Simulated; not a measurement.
# Timings for CuCl2: PBE, CCSD(T) and more

CuCl2 has 3 atoms, and is taken here with a charge of −1 and with spin multiplicity 3, which need not be its ground state. A run at the CCSD(T)/def2-TZVPPD level (169 basis functions) finished in 27 s, on 4 threads of an Intel Xeon Platinum 8259CL (Cascade Lake), building on an earlier run. Every run below took under a minute.

Neighbour distances: Cu–Cl 2.25 Å. Single points, computed with an electronic-structure code. Settings: unrestricted; no search from other starts. Hardware for each run: 4 threads of an Intel Xeon Platinum 8259CL (Cascade Lake).

| Method | Basis | Energy (hartree) | Correlation energy (hartree) | Wall time | Notes |
| --- | --- | --- | --- | --- | --- |
| PBE-D4 | def2-TZVPD (140 functions) | −2560.43897 | – | 1.9 s | started from an earlier run |
| revPBE-D4 | def2-TZVPD (140 functions) | −2560.79246 | – | 1.8 s | started from an earlier run |
| r²SCAN-D4 | def2-TZVPD (140 functions) | −2560.98681 | – | 4.1 s | started from an earlier run |
| HF | 6-31G (53 functions) | −2557.76140 | – | 0.65 s |  |
| B3LYP-D4 | def2-TZVPD (140 functions) | −2561.13695 | – | 4.1 s | started from an earlier run |
| PBE0-D4 | def2-TZVPD (140 functions) | −2560.50531 | – | 7.5 s | started from an earlier run |
| ωB97X-V | def2-TZVPD (140 functions) | −2560.74156 | – | 18 s | started from an earlier run |
| MP2 | def2-TZVPD (140 functions) | −2558.82029 | −0.71083 | 2.8 s | 19 frozen orbitals; started from an earlier run |
| RPA@PBE | def2-TZVPD (140 functions) | −2559.13916 | −1.17378 | 2.8 s | 19 frozen orbitals; started from an earlier run |
| CCSD(T) | def2-TZVPPD (169 functions) | −2558.94359 | −0.83047 | 27 s | 19 frozen orbitals; started from an earlier run |

No ratio to PBE-D4/def2-TZVPD is drawn for the higher levels, because of different settings or a start from an earlier run. The highest filled level lies above zero in at least one run, where the extra charge is then held only by the finite basis.

The CCSD(T)/def2-TZVPPD run was launched with `dft run in.yaml --threads 4 --pin off --events-out ev --progress --plain --max-ram 3916MiB`.

Times are wall-clock times, each measured once on a shared host, where other jobs can slow it. The times of the program are those of a development build of December 2026. Results belong to these settings; their convergence is not shown here.
